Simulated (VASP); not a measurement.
GaCSbO: results and run times by method

The system is a slab of composition GaCSbO. A run at the r²SCAN-D3(BJ) level (4 atoms, 6×6×1 k mesh) finished in 25 min in VASP, with 1 MPI rank on an AMD EPYC 7R13 (Zen 3).

Cell: 4 atoms, edges of 4.349, 4.349 and 19.655 Å, angles of 90°, 90° and 120°. Single points with forces and stress, run with VASP 6.6.1. Settings: a 6×6×1 k mesh; no spin polarisation.

Method         Basis                         Gap (eV)  Largest force (eV/Å)  Wall time  Hardware                           Notes
PBE-D3(BJ)     PAW (C, Ga_d, O, Sb), 520 eV  0.92      0.718                 4.0 min    1 MPI rank, Intel Xeon
r²SCAN-D3(BJ)  PAW (C, Ga_d, O, Sb), 580 eV  1.30      1.730                 25 min     1 MPI rank, AMD EPYC 7R13 (Zen 3)  symmetry off

No ratio is drawn from the two times, since the runs differ in hardware and settings. The forces show that the atoms are well away from equilibrium. The time of r²SCAN-D3(BJ) includes a first step with PBE, which took 6.3 min.

Each step of the r²SCAN-D3(BJ) run was launched with:
    mpirun -np 1 vasp_std > vasp.out

Each time is the wall time of a single run on a host shared with other jobs, which makes it rough. Gaps lie between the cell's highest filled and lowest empty level on the k mesh. The results hold for the settings shown, and need not be converged.
